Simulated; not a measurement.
# How long does CCSD(T) take for C4H6Mg?

C4H6Mg (SMILES C=CC=[CH][MgH]) has 11 atoms, and is taken here as neutral and with spin multiplicity 1. A run at the CCSD(T)/def2-SVP level (104 basis functions) needed 9.0 s, on 2 threads of an Intel Xeon at 2.7 GHz. Every run below took under ten seconds.

Neighbour distances: Mg–C 2.09 Å, C–C 1.34 to 1.46 Å, Mg–H 1.70 Å, C–H 1.09 to 1.10 Å. Single points, computed with an electronic-structure code. Hardware for each run: 2 threads of an Intel Xeon at 2.7 GHz.

| Method | Basis | Energy (hartree) | Correlation energy (hartree) | HOMO–LUMO gap (eV) | Dipole (D) | Wall time | Notes |
| --- | --- | --- | --- | --- | --- | --- | --- |
| PBE0 | def2-TZVPD (237 functions) | −355.79140 | – | 5.44 | 0.53 | 7.5 s | also forces |
| MP2 | def2-TZVPP (240 functions) | −355.40874 | −0.85001 | – | – | 6.0 s | 5 frozen orbitals |
| CCSD(T) | def2-SVP (104 functions) | −354.96268 | −0.64648 | – | – | 9.0 s | 5 frozen orbitals |

No ratio to PBE0/def2-TZVPD is drawn for MP2/def2-TZVPP or CCSD(T)/def2-SVP, since the runs differ in settings.

Another geometry was used too. Neighbour distances: Mg–C 2.08 Å, C–C 1.33 to 1.45 Å, Mg–H 1.66 Å, C–H 1.08 to 1.10 Å. Single point, computed with an electronic-structure code. Settings: def2-SVP (104 functions); no search from other starts. r²SCAN-D4 took 1.6 s on 2 threads of an Intel Xeon at 2.7 GHz. Result: energy −355.72258 hartree.

The CCSD(T)/def2-SVP run was launched with `dft run input.yaml --threads 2 --pin off --max-ram 4350MiB --events-out events.jsonl --progress --plain --runs-dir runs`.

Times are wall-clock times, each measured once on a host shared with other jobs, which makes it rough. The program was a development build of December 2026, and later builds may differ in speed. Unless noted, its times include a search for a lower state from other starts. The results hold for the settings shown, and need not be converged.
